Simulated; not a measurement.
# CH3LiOS: results and run times by method

CH3LiOS (SMILES C=[O+][Li-][SH]) has 7 atoms, and is taken here as neutral and with spin multiplicity 1. A run at the CCSD(T)/def2-TZVPP level (165 basis functions) needed 31 s, on 2 threads of an Arm Neoverse V1. Every run below took under a minute.

Neighbour distances include: Li–S 2.20 Å, C–O 1.22 Å, Li–O 1.93 Å, S–H 1.35 Å. Single points, run with an electronic-structure code. Hardware for each run: 2 threads of an Arm Neoverse V1.
- PBE0 (def2-TZVPD, 167 functions; also forces): 3.6 s; energy −520.65276 hartree, HOMO–LUMO gap 2.87 eV, dipole 6.34 D
- CCSD(T) (def2-TZVPP, 165 functions; 7 frozen orbitals): 31 s; energy −520.24021 hartree, correlation energy −0.67778 hartree

No ratio is drawn from the two times, since the runs differ in settings.

Another geometry was used too. Neighbour distances include: Li–S 2.22 Å, C–O 1.22 Å, Li–O 1.77 Å, S–H 1.32 Å. Single point, run with an electronic-structure code. Settings: def2-SVP (70 functions); no search from other starts. r²SCAN-D4 took 1.6 s on 2 threads of an Arm Neoverse V1. Result: energy −520.56311 hartree.

The CCSD(T)/def2-TZVPP run was launched with `dft run input.yaml --threads 2 --pin off --max-ram 4350MiB --events-out events.jsonl --progress --plain --runs-dir runs`.

Times are wall-clock times, each measured once on a shared host, where other jobs can slow it. The times of the program are those of a development build of December 2026. Unless noted, its times include a search for a lower state from other starts. The results hold for the settings shown, and need not be converged.
